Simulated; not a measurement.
How long does r²SCAN take for CuF3?

The system is a crystal of composition CuF3. A run at the r²SCAN level (8 atoms, 8×8×8 k mesh) needed 59 s, on 1 thread of an Arm Neoverse V2.

Cell: 8 atoms, space group Pm-3m, edges of 5.359 Å, angles of 60°, 13.61 Å³ per atom. Single points with forces, stress and populations, run with an electronic-structure code. Settings: spin-polarised.

Method  Basis        k mesh  Gap (eV)  Pressure (GPa)  Wall time  Hardware
PBE     PAW, 420 eV  6×6×6   0.24      0.1             6.4 s      4 threads, Arm Neoverse V2
r²SCAN  PAW, 500 eV  8×8×8   1.15      −5.3            59 s       1 thread, Arm Neoverse V2

No cost ratio is given, since the runs differ in hardware and settings.

The r²SCAN run was launched with:
    dft run input.yaml --threads 1 --pin off --max-ram 2560MiB --backend cpu --events-out ev --progress --plain --runs-dir out

Times are wall-clock times, each measured once on a host shared with other jobs, which makes it rough. The program was a development build of December 2026, and later builds may differ in speed. With spin, its times can include a search for a lower state. Gaps are read on the k mesh, which can miss the band edges. Some runs may not have reached the lowest state. Results belong to these settings; their convergence is not shown here.
